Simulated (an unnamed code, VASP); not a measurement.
# What PBE and r²SCAN cost for Cs3VF6

The system is a crystal of composition Cs3VF6. A run at the r²SCAN level (10 atoms, 6×6×6 k mesh) took 12 min in VASP, with 1 MPI rank on an Intel Xeon Platinum 8259CL (Cascade Lake).

Starting cell: 10 atoms, space group Fm-3m, edges of 6.691 Å, angles of 60°, 21.19 Å³ per atom. Relaxation of cell and atoms, computed with the unnamed code. Further output: populations. Settings: plane waves to 420 eV with PAW; an 8×8×8 k mesh; spin-polarised; PBE. Result: relaxed volume 22.18 Å³/atom, no gap, net moment 2.00 μB.

Another cell: 10 atoms, space group Fm-3m, edges of 6.614 Å, angles of 60°, 20.45 Å³ per atom. Single point with forces and stress, run with VASP 6.6.1. Settings: plane waves to 520 eV with PAW (Cs_sv, F, V_sv); a 6×6×6 k mesh; no spin polarisation. r²SCAN took 12 min with 1 MPI rank on an Intel Xeon Platinum 8259CL (Cascade Lake). Result: no gap, pressure 2.4 GPa, largest force 0.597 eV/Å.

The forces show that the atoms are well away from equilibrium. The time of r²SCAN includes a first step with PBE, which took 2.6 min.

Each step of the r²SCAN run was launched with `mpirun -np 1 vasp_std > vasp.out`.

Times are wall-clock times, each measured once on a shared host, where other jobs can slow it. The unnamed code was a development build of December 2026. The results hold for the settings shown, and need not be converged.
